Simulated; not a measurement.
# CH7Si2: results and run times by method

CH7Si2 has 10 atoms, and is taken here with a charge of −1 and with spin multiplicity 1. A run at the CCSD(T)/def2-TZVPPD level (252 basis functions) took 11 min, on 2 threads of an Arm Neoverse V1.

Neighbour distances: Si–C 1.75 Å, Si–H 1.48 to 1.55 Å, C–H 1.09 Å. No bond of normal length joins CH3Si and SiH4, which come within 2.71 Å. Single points, run with an electronic-structure code. Settings: def2-TZVPPD (252 functions). Hardware for each run: 2 threads of an Arm Neoverse V1.

| Method | Energy (hartree) | Correlation energy (hartree) | HOMO–LUMO gap (eV) | Wall time | Notes |
| --- | --- | --- | --- | --- | --- |
| PBE-D4 | −620.91785 | – | – | 3.6 s |  |
| r²SCAN-D4 | −621.19260 | – | – | 7.0 s |  |
| B3LYP-D4 | −621.34560 | – | – | 4.8 s |  |
| PBE0-D4 | −620.97937 | – | 4.27 | 4.6 s |  |
| ωB97M-V | −621.19054 | – | – | 15 s |  |
| CCSD(T) | −620.29019 | −0.53660 | – | 11 min | 11 frozen orbitals |

On like hardware and at like settings, r²SCAN-D4 took about 1.9 times as long as PBE-D4, ωB97M-V about 4.0 times and CCSD(T) about 180 times.

The CCSD(T) run was launched with `dft run in.yaml --threads 2 --pin off --events-out ev --progress --plain --max-ram 4352MiB`.

Times are wall-clock times, each measured once on a host shared with other jobs, which makes it rough. The times of the program are those of a development build of December 2026. Unless noted, its times include a search for a lower state from other starts. Results belong to these settings; their convergence is not shown here.
